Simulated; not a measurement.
# What PBEsol and HSE06 cost for LiCa32O32

The system is a supercell of composition LiCa32O32. A run at the HSE06 level (65 atoms, 1×1×1 shifted k mesh) took 43 s, on one NVIDIA GB300 GPU and 8 threads of an Arm Neoverse V2. Every run below took under a minute.

Cell: 65 atoms, edges of 9.535 Å, angles of 90°, 13.34 Å³ per atom. Single point with forces, populations and analysis of states, computed with an electronic-structure code. Settings: plane waves to 420 eV with PAW; a 1×1×1 shifted k mesh; spin-polarised; symmetry off. HSE06 took 43 s on one NVIDIA GB300 GPU and 8 threads of an Arm Neoverse V2. Result: gap 0.36 eV, largest force 0.054 eV/Å, net moment 1.00 μB.

At one k point in this cell, the results of HSE06 may be off.

Starting cell: 65 atoms, edges of 9.535 Å, angles of 90°, 13.34 Å³ per atom. Its atoms' positions may differ from those above. Relaxation of the atoms, computed with an electronic-structure code. Further output: populations. Settings: plane waves to 420 eV with PAW; a 1×1×1 shifted k mesh; spin-polarised; symmetry off. PBEsol took 6.7 s on one NVIDIA GB300 GPU and 8 threads of an Arm Neoverse V2. Result: gap 0.09 eV, net moment 1.00 μB.

The HSE06 run was launched with `dft run in.yaml --threads 8 --pin off --max-ram 118750MiB --runs-dir r --events-out ev --progress --plain --backend cuda --devices 0,`.

Each time is the wall time of a single run on a host shared with other jobs, which makes it rough. Other jobs may have used the GPU too. The program was a development build of December 2026, and later builds may differ in speed. With spin, its times can include a search for a lower state. Gaps lie between the cell's highest filled and lowest empty level on the k mesh. Some runs may not have reached the lowest state. Results belong to these settings; their convergence is not shown here.
